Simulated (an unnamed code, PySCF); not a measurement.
The cost of calculations on C4H4OS

C4H4OS (SMILES Sc1ccco1) has 10 atoms, and is taken here as neutral and with spin multiplicity 1. A run at the CCSD(T)/def2-SVP level (108 basis functions) needed 9.6 s in the unnamed code, on 2 threads of an Intel Xeon.

Neighbour distances include: C–S 1.76 Å, C–O 1.35 to 1.37 Å, C–C 1.36 to 1.43 Å, S–H 1.35 Å. Single points, run with the unnamed code. Hardware for each run: 2 threads of an Intel Xeon.

Method   Basis                       Energy (hartree)  Correlation energy (hartree)  Wall time  Notes
MP2      def2-TZVPP (253 functions)  −627.29089        −1.03973                      10 s       10 frozen orbitals
CCSD(T)  def2-SVP (108 functions)    −626.75822        −0.90742                      9.6 s      10 frozen orbitals

No cost ratio is given, since the runs differ in settings.

Another geometry was used too. Neighbour distances include: C–S 1.75 Å, C–O 1.35 Å, C–C 1.36 to 1.42 Å, S–H 1.33 Å. TDDFT calculation with polarisability, run with PySCF 2.14.0 (with in-house routines). Settings: IGLO-II (169 functions); density fitting; ωB97X (6 singlets; Tamm–Dancoff). Result: lowest singlet excitation 5.30 eV, HOMO–LUMO gap 10.60 eV.

Another geometry was used too. Neighbour distances include: C–S 1.75 Å, C–O 1.34 to 1.35 Å, C–C 1.36 to 1.42 Å, S–H 1.33 Å. Single point, run with the unnamed code. Settings: def2-SVP (108 functions); no search from other starts. r²SCAN-D4 took 1.7 s on 2 threads of an Intel Xeon. Result: energy −627.76465 hartree.

The CCSD(T)/def2-SVP run was launched with:
    dft run input.yaml --threads 2 --pin off --max-ram 4350MiB --events-out events.jsonl --progress --plain --runs-dir runs

Each time is the wall time of a single run on a host shared with other jobs, which makes it rough. The unnamed code was a development build of December 2026, and later builds may differ in speed. Unless noted, its times include a search for a lower state from other starts. The results hold for the settings shown, and need not be converged.
